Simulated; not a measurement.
# Ba2BeTi3O9: results and run times by method

The system is a crystal of composition Ba2BeTi3O9. A relaxation of cell and atoms at the r²SCAN level (15 atoms, 6×6×6 k mesh) took 2.8 min, on 2 threads of a virtual AMD Turin (Zen 5). Every run below took under five minutes.

Starting cell: 15 atoms, space group P-3m1, edges of 5.546, 5.546 and 6.793 Å, angles of 90°, 90° and 120°, 12.06 Å³ per atom. Relaxation of cell and atoms, run with an electronic-structure code. Settings: plane waves to 500 eV with PAW; a 6×6×6 k mesh; no spin polarisation. r²SCAN took 2.8 min on 2 threads of a virtual AMD Turin (Zen 5). Result: relaxed volume 12.10 Å³/atom, gap 1.49 eV.

Starting cell: 15 atoms, space group P-3m1, edges of 5.582, 5.582 and 6.836 Å, angles of 90°, 90° and 120°, 12.30 Å³ per atom. Relaxation of cell and atoms, run with an electronic-structure code. Settings: plane waves to 420 eV with PAW; a 6×6×6 k mesh; no spin polarisation. PBE took 1.9 min on 2 threads of an AMD EPYC 7R43 (Zen 3). Result: relaxed volume 12.33 Å³/atom, gap 0.85 eV.

The r²SCAN run was launched with `dft run input.yaml --threads 2 --pin off --max-ram 5120MiB --backend cpu --events-out ev --progress --plain --runs-dir out`.

Each time is the wall time of a single run on a host shared with other jobs, which makes it rough. The times of the program are those of a development build of December 2026. Gaps are read on the k mesh, which can miss the band edges. The results hold for the settings shown, and need not be converged.
